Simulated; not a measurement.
# What PBE and r²SCAN cost for Sc3Hg

The system is a crystal of composition Sc3Hg. A relaxation of cell and atoms at the r²SCAN level (8 atoms, 9×9×8 k mesh) needed 74 s, on 4 threads of an Arm Neoverse V2.

Starting cell: 8 atoms, space group P6_3/mmc, edges of 6.288, 6.288 and 5.213 Å, angles of 90°, 90° and 120°, 22.31 Å³ per atom. Relaxations of cell and atoms, run with an electronic-structure code. Settings: a 9×9×8 k mesh; no spin polarisation.

| Method | Basis | Relaxed volume (Å³/atom) | Gap (eV) | Wall time | Hardware |
| --- | --- | --- | --- | --- | --- |
| PBE | PAW, 420 eV | 22.53 | none | 26 s | 4 threads, Intel Xeon Platinum 8488C (Sapphire Rapids) |
| r²SCAN | PAW, 500 eV | 22.23 | none | 74 s | 4 threads, Arm Neoverse V2 |

No cost ratio is given, since the runs differ in hardware and settings.

The r²SCAN run was launched with `dft run input.yaml --threads 4 --pin off --max-ram 8192MiB --backend cpu --events-out ev --progress --plain --runs-dir out`.

Times are wall-clock times, each measured once on a host shared with other jobs, which makes it rough. The program was a development build of December 2026, and later builds may differ in speed. Results belong to these settings; their convergence is not shown here.
